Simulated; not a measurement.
# The cost of calculations on B6

B6 has 6 atoms, and is taken here as neutral and with spin multiplicity 1. A run at the CCSD(T)/def2-TZVPP level (186 basis functions) took 20 s, on 4 threads of an Arm Neoverse V1, building on an earlier run. Every run below took under a minute.

Neighbour distances: B–B 1.55 to 1.93 Å. Single points, run with an electronic-structure code. Settings: no search from other starts. Each run used 4 threads of an Arm Neoverse V1.

| Method | Basis | Energy (hartree) | Correlation energy (hartree) | HOMO–LUMO gap (eV) | Wall time | Notes |
| --- | --- | --- | --- | --- | --- | --- |
| LDA | def2-TZVP (186 functions) | −147.17687 | – | 0.43 | 0.85 s | started from an earlier run |
| PBE-D4 | def2-TZVP (186 functions) | −148.60200 | – | 0.52 | 1.3 s | started from an earlier run |
| r²SCAN-D4 | def2-TZVP (186 functions) | −148.72689 | – | 0.75 | 2.7 s | started from an earlier run |
| HF | STO-3G (30 functions) | −145.71864 | – | 7.92 | 0.10 s |  |
| BHLYP-D4 | def2-TZVP (186 functions) | −148.72610 | – | 3.73 | 2.3 s | started from an earlier run |
| CAM-B3LYP-D4 | def2-TZVP (186 functions) | −148.68319 | – | 4.22 | 2.2 s | started from an earlier run |
| PBE0-D4 | def2-TZVP (186 functions) | −148.60880 | – | 2.08 | 1.9 s | started from an earlier run |
| B2PLYP | def2-TZVP (186 functions) | −148.66554 | – | – | 2.9 s | 6 frozen orbitals; started from an earlier run |
| MP2 | def2-TZVP (186 functions) | −148.33091 | −0.56368 | – | 3.5 s | 6 frozen orbitals; started from an earlier run |
| RPA@PBE | def2-TZVP (186 functions) | −148.67280 | −0.96269 | – | 4.9 s | 6 frozen orbitals; started from an earlier run |
| CCSD(T) | def2-TZVPP (186 functions) | −148.40484 | −0.63760 | – | 20 s | 6 frozen orbitals; started from an earlier run |

No ratio to PBE-D4/def2-TZVP is drawn for the higher levels, because of different settings or a start from an earlier run.

The CCSD(T)/def2-TZVPP run was launched with `dft run in.yaml --threads 4 --pin off --events-out ev --progress --plain --max-ram 3916MiB`.

Each time is the wall time of a single run on a shared host, where other jobs can slow it. The program was a development build of December 2026, and later builds may differ in speed. The results hold for the settings shown, and need not be converged.
